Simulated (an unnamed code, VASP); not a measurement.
The cost of calculations on BaMgF4

The system is a crystal of composition BaMgF4. A relaxation of cell and atoms at the r²SCAN+rVV10 level (6 atoms, 6×6×6 k mesh) finished in 71 s in the unnamed code, on 2 threads of an Arm Neoverse V2.

Starting cell: 6 atoms, space group I4mm, edges of 5.406 Å, angles of 115.8°, 115.8° and 97.4°, 19.62 Å³ per atom. Relaxation of cell and atoms, run with the unnamed code. Settings: plane waves to 500 eV with PAW; a 6×6×6 k mesh; no spin polarisation. r²SCAN+rVV10 took 71 s on 2 threads of an Arm Neoverse V2. Result: relaxed volume 19.15 Å³/atom, gap 4.94 eV.

The cell is the same as at the start above. Single point with forces, stress and fields on a grid, run with VASP 6.6.1. Settings: plane waves to 600 eV with PAW (Ba_sv, F, Mg); a 6×6×6 k mesh; no spin polarisation; PBEsol. Result: gap 4.45 eV, pressure 0.4 GPa, largest force 0.231 eV/Å.

The r²SCAN+rVV10 run was launched with:
    dft run input.yaml --threads 2 --pin off --max-ram 2211MiB --backend cpu --events-out ev --progress --plain --runs-dir out

Each time is the wall time of a single run on a host shared with other jobs, which makes it rough. The times of the unnamed code are those of a development build of December 2026. Gaps are read on the k mesh, which can miss the band edges. The results hold for the settings shown, and need not be converged.
